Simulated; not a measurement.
# K3NaTh2O6: results and run times by method

The system is a periodic cell of composition K3NaTh2O6. A run at the r²SCAN level (24 atoms, 5×5×2 k mesh) took 2.3 min, on 1 thread of an Intel Xeon 6975P-C (Granite Rapids). Every run below took under five minutes.

Cell: 24 atoms, space group C2/c, edges of 6.294, 6.294 and 12.598 Å, angles of 94.8°, 94.8° and 120°, 17.76 Å³ per atom. Single points with forces, stress, populations and field gradients, computed with an electronic-structure code. Settings: a 5×5×2 k mesh; no spin polarisation. Each run used 1 thread of an Intel Xeon 6975P-C (Granite Rapids).
- PBE (plane waves to 420 eV with PAW): 59 s; gap 3.81 eV, pressure 1.7 GPa, largest force 0.005 eV/Å
- PBEsol (plane waves to 420 eV with PAW): 59 s; gap 3.68 eV, pressure −1.6 GPa, largest force 0.224 eV/Å
- r²SCAN (plane waves to 500 eV with PAW; also fields on a grid): 2.3 min; gap 4.38 eV, pressure 0.1 GPa, largest force 0.026 eV/Å

No ratio to PBE is drawn for r²SCAN, since the runs differ in settings.

The r²SCAN run was launched with `dft run input.yaml --threads 1 --pin off --max-ram 3072MiB --backend cpu --events-out ev --progress --plain --runs-dir out`.

Each time is the wall time of a single run on a shared host, where other jobs can slow it. The program was a development build of December 2026, and later builds may differ in speed. Gaps are read on the k mesh, which can miss the band edges. Results belong to these settings; their convergence is not shown here.
